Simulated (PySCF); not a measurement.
Timings for C3H7BO3: BLYP and ωB97X-D

C3H7BO3 (SMILES OB(O)C1COC1) has 14 atoms, and is taken here as neutral and with spin multiplicity 1. An NMR calculation at the ωB97X-D/pcSseg-1 level (154 basis functions) took 25 s in PySCF, on 1 thread of an Arm Neoverse V1. Every run below took under a minute.

Neighbour distances include: C–O 1.43 Å, B–O 1.35 Å, C–C 1.54 Å, B–C 1.60 Å. NMR calculation with field gradients and fields on a grid, run with PySCF 2.14.0 (with in-house routines). Settings: pcSseg-1 (154 functions); density fitting; continuum solvent, water. ωB97X-D took 25 s on 1 thread of an Arm Neoverse V1. Result: mean C shielding 128.7 ppm, mean H shielding 27.20 ppm, HOMO–LUMO gap 12.02 eV.

Another geometry was used too. Neighbour distances include: C–O 1.43 Å, B–O 1.37 Å, C–C 1.54 Å, B–C 1.57 Å. NMR calculation, run with PySCF 2.14.0 (with in-house routines). Settings: pcSseg-1 (154 functions); density fitting; continuum solvent, methanol. BLYP took 12 s on 1 thread of an Arm Neoverse V1. Result: mean C shielding 113.8 ppm, mean H shielding 26.96 ppm, HOMO–LUMO gap 5.54 eV.

Each time is the wall time of a single run on a host shared with other jobs, which makes it rough. Results belong to these settings; their convergence is not shown here.
